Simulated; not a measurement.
# BAsH at 10 levels of theory: results, times and hardware

BAsH has 3 atoms, and is taken here as neutral and with spin multiplicity 4, which need not be its ground state. A run at the CCSD(T)/def2-QZVPP level (176 basis functions) finished in 62 s, on 1 thread of an Arm Neoverse V1. Every run below took under five minutes.

Neighbour distances: B–As 2.04 Å, B–H 1.20 Å. Single points, computed with an electronic-structure code. Settings: def2-QZVPP (176 functions). Hardware for each run: 1 thread of an Arm Neoverse V1.

| Method | Energy (hartree) | Correlation energy (hartree) | Wall time | Notes |
| --- | --- | --- | --- | --- |
| BLYP | −2261.27249 | – | 11 s | unrestricted |
| PBE | −2260.85271 | – | 11 s | unrestricted |
| B97M-V | −2260.82311 | – | 21 s | unrestricted |
| r²SCAN | −2261.20594 | – | 27 s | unrestricted |
| HF | −2259.42613 | – | 8.0 s | unrestricted |
| B3LYP | −2261.27919 | – | 8.5 s | unrestricted |
| PBE0 | −2260.92334 | – | 8.0 s | unrestricted |
| ωB97M-V | −2261.08765 | – | 24 s | unrestricted |
| B2PLYP | −2260.79242 | – | 15 s | 15 frozen orbitals; unrestricted |
| CCSD(T) | −2259.63076 | −0.21084 | 62 s | 15 frozen orbitals; restricted open-shell |

No ratio to PBE is drawn for the higher levels, because of different settings or searches for a lower state.

The CCSD(T) run was launched with `dft run in.yaml --threads 1 --pin off --events-out ev --progress --plain --max-ram 2393MiB`.

Each time is the wall time of a single run on a host shared with other jobs, which makes it rough. The program was a development build of December 2026, and later builds may differ in speed. Unless noted, its times include a search for a lower state from other starts. The results hold for the settings shown, and need not be converged.
